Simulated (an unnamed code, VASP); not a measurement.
# How long does HSE06 take for ScAl3N4?

The system is a crystal of composition ScAl3N4. A run at the HSE06 level (8 atoms, 6×4×6 k mesh) needed 98 s in the unnamed code, on 8 threads of an Intel Xeon Platinum 8488C (Sapphire Rapids).

Cell: 8 atoms, space group Cm, edges of 3.209, 5.604 and 5.983 Å, angles of 117.9°, 105.6° and 90°, 11.33 Å³ per atom. Single points with forces and stress, run with the unnamed code. Settings: no spin polarisation.

| Method | Basis | k mesh | Gap (eV) | Pressure (GPa) | Largest force (eV/Å) | Wall time | Hardware | Notes |
| --- | --- | --- | --- | --- | --- | --- | --- | --- |
| LDA | PAW (an earlier set), 420 eV | 8×6×8 | 3.69 | −4.6 | 0.060 | 4.7 s | 8 threads, Intel Xeon 6975P-C (Granite Rapids) | also polarisation |
| r²SCAN | PAW (an earlier set), 500 eV | 8×6×8 | 4.25 | 0.2 | 0.238 | 18 s | 4 threads, Intel Xeon Platinum 8259CL (Cascade Lake) |  |
| HSE06 | PAW (an earlier set), 420 eV | 6×4×6 | 5.03 | −0.4 | 0.126 | 98 s | 8 threads, Intel Xeon Platinum 8488C (Sapphire Rapids) | also bands on a path and fields on a grid |

No ratio to LDA is drawn for r²SCAN or HSE06, since the runs differ in hardware and settings.

Starting cell: 8 atoms, space group Cm, edges of 3.221, 5.580 and 6.000 Å, angles of 117.7°, 105.6° and 90°, 11.37 Å³ per atom. Relaxations of cell and atoms, computed with VASP 6.6.1. Settings: plane waves to 600 eV with PAW (Al, N, Sc_sv); a 6×6×6 k mesh; no spin polarisation. Hardware for each run: 1 MPI rank on an AMD EPYC (Zen 5).

| Method | Relaxed volume (Å³/atom) | Gap (eV) |
| --- | --- | --- |
| PBEsol | 11.34 | 3.66 |
| r²SCAN | 11.36 | 4.30 |

The gap is 0.64 eV wider with r²SCAN than with PBEsol.

The HSE06 run was launched with `dft run input.yaml --threads 8 --pin off --max-ram 22528MiB --backend cpu --events-out ev --progress --plain --runs-dir out`.

Each time is the wall time of a single run on a shared host, where other jobs can slow it. The times of the unnamed code are those of a development build of December 2026. Gaps are read on the k mesh, which can miss the band edges. Results belong to these settings; their convergence is not shown here.
